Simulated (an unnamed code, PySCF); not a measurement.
CH8GeO2Si at 3 levels of theory: results, times and hardware

CH8GeO2Si (SMILES C[O][GeH2][O][SiH3]) has 13 atoms, and is taken here as neutral and with spin multiplicity 1. A TDDFT calculation at the PBE0/def2-SVPD level (192 basis functions) took 28 s in PySCF, on 1 thread of an Intel Xeon Platinum 8488C (Sapphire Rapids).

Neighbour distances include: Ge–O 1.73 to 1.74 Å, Si–O 1.63 Å, C–O 1.41 Å, Ge–H 1.49 to 1.50 Å. TDDFT calculations with polarisability, run with PySCF 2.14.0 (with in-house routines). Settings: density fitting. Each one ran with 1 thread of an Intel Xeon Platinum 8488C (Sapphire Rapids).

Method  Basis                      Lowest singlet excitation (eV)  HOMO–LUMO gap (eV)  Wall time  Notes
OLYP    3-21G (78 functions)       6.09                            6.01                13 s       1 singlet and 5 triplets
PBE0    def2-SVPD (192 functions)  6.99                            8.09                28 s       6 singlets and 2 triplets

No ratio is drawn from the two times, since the runs differ in settings.

Neighbour distances include: Ge–O 1.73 to 1.74 Å, Si–O 1.63 Å, C–O 1.41 Å, Ge–H 1.49 to 1.50 Å. Single point, computed with the unnamed code. Settings: def2-SVP (132 functions); no search from other starts; r²SCAN-D4. Result: energy −2559.27691 hartree.

The r²SCAN-D4/def2-SVP run was launched with:
    dft run input.yaml --threads 4 --pin off --max-ram 7830MiB --events-out events.jsonl --progress --plain --runs-dir runs

Each time is the wall time of a single run on a shared host, where other jobs can slow it. The results hold for the settings shown, and need not be converged.
